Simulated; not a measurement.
# The cost of calculations on SnGe49Si4

The system is a periodic cell of composition SnGe49Si4. A run at the r²SCAN level (54 atoms, 2×2×2 k mesh) needed 2.0 min, on 12 threads of an Intel Xeon Platinum 8259CL (Cascade Lake). Every run below took under five minutes.

Starting cell: 54 atoms, space group P1, edges of 12.002 Å, angles of 60°, 22.64 Å³ per atom. Relaxation of the atoms, computed with an electronic-structure code. Settings: plane waves to 420 eV with PAW; a 2×2×2 k mesh; no spin polarisation. PBEsol took 96 s on 12 threads of an Intel Xeon Platinum 8259CL (Cascade Lake). Result: gap 0.10 eV.

Cell: 54 atoms, space group P1, edges of 12.002 Å, angles of 60°, 22.64 Å³ per atom. Its atoms' positions may differ from those above. Single point with analysis of states, computed with an electronic-structure code. Settings: plane waves to 500 eV with PAW; a 2×2×2 k mesh; no spin polarisation. r²SCAN took 2.0 min on 12 threads of an Intel Xeon Platinum 8259CL (Cascade Lake). Result: gap 0.51 eV.

The r²SCAN run was launched with `dft run input.yaml --threads 12 --pin off --max-ram 24576MiB --backend cpu --events-out ev --progress --plain --runs-dir out`.

Each time is the wall time of a single run on a shared host, where other jobs can slow it. The times of the program are those of a development build of December 2026. Gaps are read on the k mesh, which can miss the band edges. The results hold for the settings shown, and need not be converged.
